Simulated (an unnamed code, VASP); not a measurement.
# How long does HSE06 take for C96H50?

The system is a wire of composition C96H50. A run at the HSE06 level (146 atoms, 1×1×2 k mesh) finished in 80 s in the unnamed code, on one NVIDIA GB200 GPU and 8 threads of an Arm Neoverse V2.

Cell: 146 atoms, edges of 21.800, 21.800 and 6.155 Å, angles of 90°. Single point with forces, populations and analysis of states, run with the unnamed code. Settings: plane waves to 420 eV with PAW; a 1×1×2 k mesh; no spin polarisation. HSE06 took 80 s on one NVIDIA GB200 GPU and 8 threads of an Arm Neoverse V2. Result: gap 3.71 eV, largest force 0.469 eV/Å.

The cell is the same as above. Single point with forces, stress and fields on a grid, run with VASP 6.6.1. Settings: plane waves to 520 eV with PAW (C, H); a 1×1×3 k mesh; no spin polarisation. PBEsol result: gap 2.98 eV, largest force 0.042 eV/Å.

The HSE06 run was launched with `dft run in.yaml --threads 8 --pin off --max-ram 118750MiB --runs-dir r --events-out ev --progress --plain --backend cuda --devices 0, --max-vram 170GiB`.

Each time is the wall time of a single run on a shared host, where other jobs can slow it. Other jobs may have used the GPU too. The times of the unnamed code are those of a development build of December 2026. Gaps lie between the cell's highest filled and lowest empty level on the k mesh. The results hold for the settings shown, and need not be converged.
